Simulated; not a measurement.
# Timings for BiF3: PBE, CCSD(T) and more

BiF3 has 4 atoms, and is taken here with a charge of +1 and with spin multiplicity 2. A run at the CCSD(T)/def2-TZVPP level (143 basis functions) took 2.6 min, on 4 threads of an Arm Neoverse V1, building on an earlier run. Every run below took under five minutes.

Neighbour distances: Bi–F 2.02 Å. Single points, run with an electronic-structure code. Settings: unrestricted; core potential. Each run used 4 threads of an Arm Neoverse V1.
- PBE-D4 (def2-TZVP, 143 functions; no search from other starts; started from an earlier run): 1.7 s; energy −513.71791 hartree
- r²SCAN-D4 (def2-TZVP, 143 functions; no search from other starts; started from an earlier run): 4.1 s; energy −513.93090 hartree
- PBE0-D4 (def2-TZVP, 143 functions; no search from other starts; started from an earlier run): 2.2 s; energy −513.65244 hartree
- ωB97M-V (def2-TZVP, 143 functions; also forces): 11 s; energy −513.79029 hartree
- CCSD(T) (def2-TZVPP, 143 functions; 7 frozen orbitals; no search from other starts; started from an earlier run): 2.6 min; energy −512.79795 hartree, correlation energy −1.16964 hartree

No ratio to PBE-D4/def2-TZVP is drawn for the higher levels, because of different settings or a start from an earlier run. The T1 diagnostic reaches 0.087, so coupled cluster is less dependable here than usual.

The CCSD(T)/def2-TZVPP run was launched with `dft run in.yaml --threads 4 --pin off --events-out ev --progress --plain --max-ram 3916MiB`.

Each time is the wall time of a single run on a host shared with other jobs, which makes it rough. The times of the program are those of a development build of December 2026. Unless noted, its times include a search for a lower state from other starts. The results hold for the settings shown, and need not be converged.
